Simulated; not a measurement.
# How long does r²SCAN take for C5H5FS?

C5H5FS (SMILES FC1C=CC(=S)C1) has 12 atoms, and is taken here as neutral and with spin multiplicity 1. A run at the r²SCAN-D4/def2-SVP level (127 basis functions) took 2.5 s, on 2 threads of an Arm Neoverse V2. Every run below took under ten seconds.

Neighbour distances: C–S 1.63 Å, C–F 1.38 Å, C–C 1.34 to 1.53 Å, C–H 1.08 to 1.10 Å. Single points, computed with an electronic-structure code. Each one ran with 2 threads of an Arm Neoverse V2.
- r²SCAN-D4 (def2-SVP, 127 functions; no search from other starts): 2.5 s; energy −691.01440 hartree
- HF (STO-3G, 44 functions): 0.22 s; energy −681.08977 hartree

No ratio is drawn from the two times, since the runs differ in settings.

The r²SCAN-D4/def2-SVP run was launched with `dft run input.yaml --threads 2 --pin off --max-ram 4350MiB --events-out events.jsonl --progress --plain --runs-dir runs`.

Times are wall-clock times, each measured once on a host shared with other jobs, which makes it rough. The times of the program are those of a development build of December 2026. Unless noted, its times include a search for a lower state from other starts. The results hold for the settings shown, and need not be converged.
